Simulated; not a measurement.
# Timings for C2HSi2: PBE, B3LYP and more

C2HSi2 (SMILES [C]#[Si]C#[SiH]) has 5 atoms, and is taken here as neutral and with spin multiplicity 2. A run at the B3LYP-D4/def2-TZVPP level (160 basis functions) took 26 s, on 2 threads of an Arm Neoverse V1. Every run below took under five minutes.

Neighbour distances: Si–C 1.69 to 1.80 Å, Si–H 1.51 Å. Single points, computed with an electronic-structure code. Settings: def2-TZVPP (160 functions); unrestricted. Hardware for each run: 2 threads of an Arm Neoverse V1.
- PBE-D4: 14 s; energy −655.13566 hartree
- r²SCAN-D4: 46 s; energy −655.42039 hartree
- B3LYP-D4: 26 s; energy −655.56185 hartree
- PBE0-D4: 27 s; energy −655.17203 hartree
- ωB97M-V: 79 s; energy −655.43793 hartree

No ratio to PBE-D4 is drawn for the higher levels, because of searches for a lower state. ⟨S²⟩ of the unrestricted determinant reaches 1.54, against 0.75 for a pure spin state.

The B3LYP-D4 run was launched with `dft run in.yaml --threads 2 --pin off --events-out ev --progress --plain --max-ram 4352MiB`.

Times are wall-clock times, each measured once on a shared host, where other jobs can slow it. The times of the program are those of a development build of December 2026. Unless noted, its times include a search for a lower state from other starts. The results hold for the settings shown, and need not be converged.
